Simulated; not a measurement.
# How long does RPA@PBE take for As3?

As3 has 3 atoms, and is taken here with a charge of +1 and with spin multiplicity 5, which need not be its ground state. A run at the RPA@PBE/def2-TZVP level (144 basis functions) took 2.5 s, on 4 threads of an AMD EPYC 7R43 (Zen 3), building on an earlier run. Every run below took under a minute.

Neighbour distances: As–As 2.47 to 2.80 Å. Single points, run with an electronic-structure code. Settings: unrestricted; no search from other starts. Hardware for each run: 4 threads of an AMD EPYC 7R43 (Zen 3).

| Method | Basis | Energy (hartree) | Correlation energy (hartree) | Wall time | Notes |
| --- | --- | --- | --- | --- | --- |
| BLYP-D4 | def2-TZVP (144 functions) | −6707.43419 | – | 1.7 s | started from an earlier run |
| PBE-D4 | def2-TZVP (144 functions) | −6706.26930 | – | 1.7 s | started from an earlier run |
| r²SCAN-D4 | def2-TZVP (144 functions) | −6707.23513 | – | 4.1 s | started from an earlier run |
| HF | 6-31G (81 functions) | −6701.23042 | – | 2.4 s |  |
| B3LYP-D4 | def2-TZVP (144 functions) | −6707.38956 | – | 3.0 s | started from an earlier run |
| PBE0-D4 | def2-TZVP (144 functions) | −6706.45364 | – | 3.3 s | started from an earlier run |
| ωB97X-V | def2-TZVP (144 functions) | −6706.61947 | – | 10 s | started from an earlier run |
| B2PLYP | def2-TZVP (144 functions) | −6706.14467 | – | 4.7 s | 27 frozen orbitals; started from an earlier run |
| MP2 | def2-TZVP (144 functions) | −6702.96745 | −0.65530 | 4.0 s | 27 frozen orbitals; started from an earlier run |
| RPA@PBE | def2-TZVP (144 functions) | −6703.26706 | −1.01875 | 2.5 s | 27 frozen orbitals; started from an earlier run |

No ratio to PBE-D4/def2-TZVP is drawn for the higher levels, because of a start from an earlier run.

The RPA@PBE/def2-TZVP run was launched with `dft run in.yaml --threads 4 --pin off --events-out ev --progress --plain --max-ram 3916MiB`.

Each time is the wall time of a single run on a host shared with other jobs, which makes it rough. The program was a development build of December 2026, and later builds may differ in speed. The results hold for the settings shown, and need not be converged.
